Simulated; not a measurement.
# AlSi2H2F2: results and run times by method

AlSi2H2F2 (SMILES [F][AlH-]([F])[Si+]=[SiH]) has 7 atoms, and is taken here as neutral and with spin multiplicity 2. A run at the r²SCAN-D4/def2-SVP level (92 basis functions) took 5.1 s, on 2 threads of an Intel Xeon Platinum 8259CL (Cascade Lake). Every run below took under ten seconds.

Neighbour distances include: Si–Si 2.24 Å, Al–Si 2.48 Å, Al–F 1.66 to 1.69 Å, Si–H 1.51 Å. Single points, run with an electronic-structure code. Settings: unrestricted. Hardware for each run: 2 threads of an Intel Xeon Platinum 8259CL (Cascade Lake).
- r²SCAN-D4 (def2-SVP, 92 functions; no search from other starts): 5.1 s; energy −1021.74194 hartree
- HF (STO-3G, 39 functions): 2.4 s; energy −1007.37930 hartree

No ratio is drawn from the two times, since the runs differ in settings. ⟨S²⟩ of the unrestricted determinant reaches 1.00, against 0.75 for a pure spin state.

The r²SCAN-D4/def2-SVP run was launched with `dft run input.yaml --threads 2 --pin off --max-ram 4350MiB --events-out events.jsonl --progress --plain --runs-dir runs`.

Each time is the wall time of a single run on a shared host, where other jobs can slow it. The times of the program are those of a development build of December 2026. Unless noted, its times include a search for a lower state from other starts. Results belong to these settings; their convergence is not shown here.
